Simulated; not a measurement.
# CH10OSi4 at 2 levels of theory: results, times and hardware

CH10OSi4 has 16 atoms, and is taken here as neutral and with spin multiplicity 1. A run at the CCSD(T)/def2-SVP level (150 basis functions) finished in 38 s, on 2 threads of an Intel Xeon at 2.7 GHz. Every run below took under a minute.

Neighbour distances include: Si–Si 2.37 to 2.77 Å, Si–O 1.71 to 1.72 Å, Si–C 1.90 Å, Si–H 1.50 to 1.51 Å. Single points, computed with an electronic-structure code. Each one ran with 2 threads of an Intel Xeon at 2.7 GHz.

| Method | Basis | Energy (hartree) | Correlation energy (hartree) | Wall time | Notes |
| --- | --- | --- | --- | --- | --- |
| MP2 | def2-TZVPP (370 functions) | −1275.34521 | −0.90072 | 28 s | 22 frozen orbitals |
| CCSD(T) | def2-SVP (150 functions) | −1274.71334 | −0.82602 | 38 s | 22 frozen orbitals |

No ratio is drawn from the two times, since the runs differ in settings.

The CCSD(T)/def2-SVP run was launched with `dft run input.yaml --threads 2 --pin off --max-ram 5220MiB --events-out events.jsonl --progress --plain --runs-dir runs`.

Each time is the wall time of a single run on a host shared with other jobs, which makes it rough. The times of the program are those of a development build of December 2026. Unless noted, its times include a search for a lower state from other starts. Results belong to these settings; their convergence is not shown here.
